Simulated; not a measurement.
# The cost of calculations on C3H9BFN

C3H9BFN (SMILES CC1(F)[BH2-][NH2+]C1) has 15 atoms, and is taken here as neutral and with spin multiplicity 1. A run at the r²SCAN-D4/def2-SVP level (129 basis functions) took 2.1 s, on 2 threads of an Intel Xeon at 2.7 GHz. Every run below took under ten seconds.

Neighbour distances include: C–F 1.41 Å, C–N 1.48 Å, C–C 1.52 to 1.54 Å, B–N 1.66 Å. Single points, run with an electronic-structure code. Each run used 2 threads of an Intel Xeon at 2.7 GHz.

| Method | Basis | Energy (hartree) | Wall time | Notes |
| --- | --- | --- | --- | --- |
| r²SCAN-D4 | def2-SVP (129 functions) | −298.77466 | 2.1 s | no search from other starts |
| HF | STO-3G (39 functions) | −293.62559 | 0.36 s |  |

No cost ratio is given, since the runs differ in settings.

The r²SCAN-D4/def2-SVP run was launched with `dft run input.yaml --threads 2 --pin off --max-ram 4350MiB --events-out events.jsonl --progress --plain --runs-dir runs`.

Times are wall-clock times, each measured once on a shared host, where other jobs can slow it. The program was a development build of December 2026, and later builds may differ in speed. Unless noted, its times include a search for a lower state from other starts. The results hold for the settings shown, and need not be converged.
